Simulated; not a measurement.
# What PBE and CCSD(T) cost for C3H5Si

C3H5Si has 9 atoms, and is taken here with a charge of +1 and with spin multiplicity 1. A run at the CCSD(T)/def2-TZVPP level (205 basis functions) took 55 s, on 2 threads of an Arm Neoverse V2. Every run below took under a minute.

Neighbour distances: Si–C 1.79 Å, C–C 1.36 to 1.48 Å, C–H 1.09 to 1.11 Å. Single points, run with an electronic-structure code. Settings: def2-TZVPP (205 functions). Hardware for each run: 2 threads of an Arm Neoverse V2.
- PBE-D4: 2.2 s; energy −406.21348 hartree
- r²SCAN-D4: 4.7 s; energy −406.41101 hartree
- B3LYP-D4: 2.6 s; energy −406.55479 hartree
- PBE0-D4: 2.9 s; energy −406.25188 hartree, HOMO–LUMO gap 4.82 eV
- ωB97M-V: 9.5 s; energy −406.44405 hartree
- CCSD(T) (8 frozen orbitals): 55 s; energy −405.80651 hartree, correlation energy −0.62863 hartree

At the same numerical settings on the same kind of machine, r²SCAN-D4 took about 2.1 times as long as PBE-D4, ωB97M-V about 4.3 times and CCSD(T) about 25 times.

The CCSD(T) run was launched with `dft run in.yaml --threads 2 --pin off --events-out ev --progress --plain --max-ram 4352MiB`.

Times are wall-clock times, each measured once on a host shared with other jobs, which makes it rough. The times of the program are those of a development build of December 2026. Unless noted, its times include a search for a lower state from other starts. Results belong to these settings; their convergence is not shown here.
